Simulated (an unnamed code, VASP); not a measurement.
# CaAuGa: results and run times by method

The system is a crystal of composition CaAuGa. A run at the HSE06 level (6 atoms, 3×3×2 k mesh) finished in 29 min in VASP, with 1 MPI rank on an Intel Xeon Platinum 8559C (Emerald Rapids).

Cell: 6 atoms, space group P6_3/mmc, edges of 4.304, 4.304 and 7.877 Å, angles of 90°, 90° and 120°, 21.06 Å³ per atom. Single point with forces and stress, computed with VASP 6.6.1. Settings: plane waves to 400 eV with PAW (Au, Ca_sv, Ga_d); a 3×3×2 k mesh; no spin polarisation. HSE06 took 29 min with 1 MPI rank on an Intel Xeon Platinum 8559C (Emerald Rapids). Result: no gap, pressure 7.0 GPa.

The time of HSE06 includes a first step with PBE, which took 18 s.

Starting cell: 6 atoms, space group P6_3/mmc, edges of 4.529, 4.529 and 7.033 Å, angles of 90°, 90° and 120°, 20.83 Å³ per atom. Relaxation of cell and atoms, computed with the unnamed code. Further output: fields on a grid. Settings: plane waves to 420 eV with PAW; a 12×12×6 k mesh; no spin polarisation; PBEsol. Result: relaxed volume 20.88 Å³/atom, no gap.

Each step of the HSE06 run was launched with `mpirun -np 1 vasp_std > vasp.out`.

Each time is the wall time of a single run on a shared host, where other jobs can slow it. The unnamed code was a development build of December 2026. The 3×3×2 mesh is coarse, and a denser one would cost more. Results belong to these settings; their convergence is not shown here.
